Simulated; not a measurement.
# Timings for BSiNH6O: BLYP, CCSD(T) and more

BSiNH6O (SMILES NB[SiH2]O) has 10 atoms, and is taken here as neutral and with spin multiplicity 1. A run at the CCSD(T)/def2-TZVPP level (219 basis functions) took 64 s, on 2 threads of an AMD EPYC 9R14 (Zen 4). Every run below took under five minutes.

Neighbour distances include: Si–O 1.66 Å, B–Si 2.02 Å, B–N 1.39 Å, Si–H 1.49 to 1.50 Å. Single points, run with an electronic-structure code. Hardware for each run: 2 threads of an AMD EPYC 9R14 (Zen 4).

| Method | Basis | Energy (hartree) | Correlation energy (hartree) | HOMO–LUMO gap (eV) | Dipole (D) | Wall time | Notes |
| --- | --- | --- | --- | --- | --- | --- | --- |
| BLYP-D4 | def2-TZVPP (219 functions) | −448.03733 | – | 4.60 | – | 1.8 s |  |
| revPBE-D4 | def2-TZVPP (219 functions) | −447.98106 | – | 4.58 | – | 1.7 s |  |
| B97M-V | def2-TZVPP (219 functions) | −447.97944 | – | 5.08 | – | 7.5 s |  |
| r²SCAN-D4 | def2-TZVPP (219 functions) | −447.96314 | – | 5.08 | 2.71 | 3.8 s | also forces |
| CAM-B3LYP-D4 | def2-TZVPP (219 functions) | −448.02423 | – | 9.24 | – | 2.6 s |  |
| HSE06-D4 | def2-TZVPP (219 functions) | −447.75943 | – | 5.98 | – | 2.4 s |  |
| PBE0-D4 | def2-TZVPP (219 functions) | −447.77487 | – | 6.76 | – | 2.2 s |  |
| PBE-QIDH | def2-TZVPP (219 functions) | −447.66439 | – | – | – | 4.4 s | 8 frozen orbitals |
| MP2 | def2-QZVPP (421 functions) | −447.32868 | −0.73285 | – | – | 16 s | 8 frozen orbitals |
| RPA@PBE | def2-TZVPP (219 functions) | −447.67327 | −1.14240 | – | – | 3.9 s | 8 frozen orbitals |
| CCSD(T) | def2-TZVPP (219 functions) | −447.32509 | −0.74623 | – | – | 64 s | 8 frozen orbitals |

On like hardware and at like settings, PBE-QIDH/def2-TZVPP took about 2.4 times as long as BLYP-D4/def2-TZVPP, RPA@PBE/def2-TZVPP about 2.1 times and CCSD(T)/def2-TZVPP about 36 times. No ratio to BLYP-D4/def2-TZVPP is drawn for r²SCAN-D4/def2-TZVPP or MP2/def2-QZVPP, since the runs differ in settings.

Another geometry was used too. Neighbour distances include: Si–O 1.80 Å, B–Si 1.94 Å, B–N 1.48 Å, Si–H 0.99 to 1.58 Å. No bond of normal length joins BSiNH5O and H, which come within 1.49 Å. The geometry need not be a minimum. Single point, computed with an electronic-structure code. Settings: STO-3G (30 functions). CCSDT (8 frozen orbitals) took 1.2 s on 2 threads of an AMD EPYC 9R14 (Zen 4). Result: energy −440.86338 hartree, correlation energy −0.22121 hartree.

The CCSD(T)/def2-TZVPP run was launched with `dft run in.yaml --threads 2 --pin off --events-out ev --progress --plain --max-ram 4352MiB`.

Times are wall-clock times, each measured once on a host shared with other jobs, which makes it rough. The program was a development build of December 2026, and later builds may differ in speed. Unless noted, its times include a search for a lower state from other starts. Results belong to these settings; their convergence is not shown here.
